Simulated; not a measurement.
# How long does HSE06 take for KTaF6?

The system is a crystal of composition KTaF6. A run at the HSE06 level (16 atoms, 4×4×2 k mesh) took 78 s, on one NVIDIA H100 GPU and 2 threads of an AMD EPYC 7R13 (Zen 3). Every run below took under five minutes.

Cell: 16 atoms, space group P4_2/mcm, edges of 5.264, 5.264 and 9.673 Å, angles of 90°, 16.76 Å³ per atom. Single points with forces, stress and bands on a path, computed with an electronic-structure code. Settings: no spin polarisation. Each run used one NVIDIA H100 GPU and 2 threads of an AMD EPYC 7R13 (Zen 3).
- PBE (plane waves to 420 eV with PAW; 6×6×4 mesh): 38 s; gap 6.55 eV, pressure 3.3 GPa, largest force 0.395 eV/Å
- r²SCAN (plane waves to 500 eV with PAW; 6×6×4 mesh): 21 s; gap 7.10 eV, pressure 0.0 GPa, largest force 0.001 eV/Å
- HSE06 (plane waves to 420 eV with PAW; 4×4×2 mesh; also fields on a grid): 78 s; gap 8.63 eV, pressure 0.3 GPa, largest force 0.185 eV/Å
- PBE0 (plane waves to 420 eV with PAW; 4×4×2 mesh): 2.3 min; gap 9.43 eV, pressure 0.3 GPa, largest force 0.180 eV/Å

No ratio to PBE is drawn for r²SCAN, HSE06 or PBE0, since the runs differ in settings.

Starting cell: 16 atoms, space group P4_2/mcm, edges of 5.366, 5.366 and 10.083 Å, angles of 90°, 18.14 Å³ per atom. Relaxation of cell and atoms, run with an electronic-structure code. Settings: plane waves to 500 eV with PAW; a 4×4×2 k mesh; no spin polarisation. r²SCAN took 90 s on one NVIDIA H100 GPU and 2 threads of an AMD EPYC 7R13 (Zen 3). Result: relaxed volume 16.76 Å³/atom, gap 7.10 eV.

Each time is the wall time of a single run on a shared host, where other jobs can slow it. Other jobs may have used the GPU too. The program was a development build of December 2026, and later builds may differ in speed. Gaps are read on the k mesh, which can miss the band edges. The results hold for the settings shown, and need not be converged.
